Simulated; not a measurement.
# SiS3 at 10 levels of theory: results, times and hardware

SiS3 has 4 atoms, and is taken here with a charge of −1 and with spin multiplicity 2. A run at the CCSD(T)/def2-TZVPD level (181 basis functions) needed 2.6 min, on 4 threads of an Arm Neoverse N1, building on an earlier run.

Neighbour distances: Si–S 2.03 Å. Single points, computed with an electronic-structure code. Settings: unrestricted; no search from other starts. Each run used 4 threads of an Arm Neoverse N1.

| Method | Basis | Energy (hartree) | Correlation energy (hartree) | Wall time | Notes |
| --- | --- | --- | --- | --- | --- |
| LDA | def2-TZVPD (181 functions) | −1479.04953 | – | 2.0 s | started from an earlier run |
| PBE-D4 | def2-TZVPD (181 functions) | −1483.64876 | – | 4.1 s | started from an earlier run |
| B97M-V | def2-TZVPD (181 functions) | −1483.91301 | – | 15 s | started from an earlier run |
| r²SCAN-D4 | def2-TZVPD (181 functions) | −1484.18943 | – | 12 s | started from an earlier run; also forces |
| HF | 6-31G (52 functions) | −1481.45952 | – | 0.65 s |  |
| LC-ωPBE | def2-TZVPD (181 functions) | −1483.81030 | – | 17 s | started from an earlier run |
| PBE0-D4 | def2-TZVPD (181 functions) | −1483.75392 | – | 7.0 s | started from an earlier run |
| r²SCAN0-D4 | def2-TZVPD (181 functions) | −1484.16089 | – | 14 s | started from an earlier run |
| RPA@PBE | def2-TZVPD (181 functions) | −1482.68494 | −1.04257 | 7.5 s | 20 frozen orbitals; started from an earlier run |
| CCSD(T) | def2-TZVPD (181 functions) | −1482.40244 | −0.69011 | 2.6 min | 20 frozen orbitals; started from an earlier run |

No ratio to PBE-D4/def2-TZVPD is drawn for the higher levels, because of different settings or a start from an earlier run. The T1 diagnostic reaches 0.070, so coupled cluster is less dependable here than usual.

The CCSD(T)/def2-TZVPD run was launched with `dft run in.yaml --threads 4 --pin off --events-out ev --progress --plain --max-ram 3916MiB`.

Each time is the wall time of a single run on a host shared with other jobs, which makes it rough. The program was a development build of December 2026, and later builds may differ in speed. Results belong to these settings; their convergence is not shown here.
